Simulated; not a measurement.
What PBE and CCSD(T) cost for C2H7ClO2Si

C2H7ClO2Si (SMILES CO[Si](C)(O)Cl) has 13 atoms, and is taken here as neutral and with spin multiplicity 1. A run at the CCSD(T)/def2-TZVPP level (306 basis functions) took 8.5 s, on one NVIDIA H100 GPU and 2 threads of an AMD EPYC 7R13 (Zen 3). Every run below took under ten seconds.

Neighbour distances include: Si–Cl 2.07 Å, Si–O 1.63 Å, Si–C 1.84 Å, C–O 1.41 Å. Single points, computed with an electronic-structure code. Each one ran with one NVIDIA H100 GPU and 2 threads of an AMD EPYC 7R13 (Zen 3).

Method     Basis                       Energy (hartree)  Correlation energy (hartree)  HOMO–LUMO gap (eV)  Dipole (D)  Wall time  Notes
PBE-D4     def2-TZVPP (306 functions)  −980.25349        –                             6.87                1.33        4.6 s      also forces
r²SCAN-D4  def2-TZVPP (306 functions)  −980.68427        –                             7.90                1.38        4.4 s      also forces
PBE0-D4    def2-TZVPP (306 functions)  −980.33466        –                             9.32                –           3.6 s
ωB97M-V    def2-TZVPP (306 functions)  −980.72909        –                             13.15               1.39        7.5 s      also forces
ωB97X-V    def2-TZVPP (306 functions)  −980.67220        –                             13.69               –           5.0 s
B2PLYP     def2-TZVPP (306 functions)  −980.43787        –                             –                   –           4.1 s      14 frozen orbitals
MP2        def2-QZVPP (578 functions)  −979.52695        −1.22389                      –                   –           5.5 s      14 frozen orbitals
CCSD(T)    def2-TZVPP (306 functions)  −979.49668        −1.22703                      –                   –           8.5 s      14 frozen orbitals

No ratio to PBE-D4/def2-TZVPP is drawn for the higher levels, because of different settings or a GPU on a shared host.

The CCSD(T)/def2-TZVPP run was launched with:
    dft run in.yaml --threads 2 --pin off --events-out ev --progress --plain --max-ram 22528MiB --backend cuda --devices 0, --max-vram 18GiB

Times are wall-clock times, each measured once on a host shared with other jobs, which makes it rough. Other jobs may have used the GPU too. The times of the program are those of a development build of December 2026. Unless noted, its times include a search for a lower state from other starts. Results belong to these settings; their convergence is not shown here.
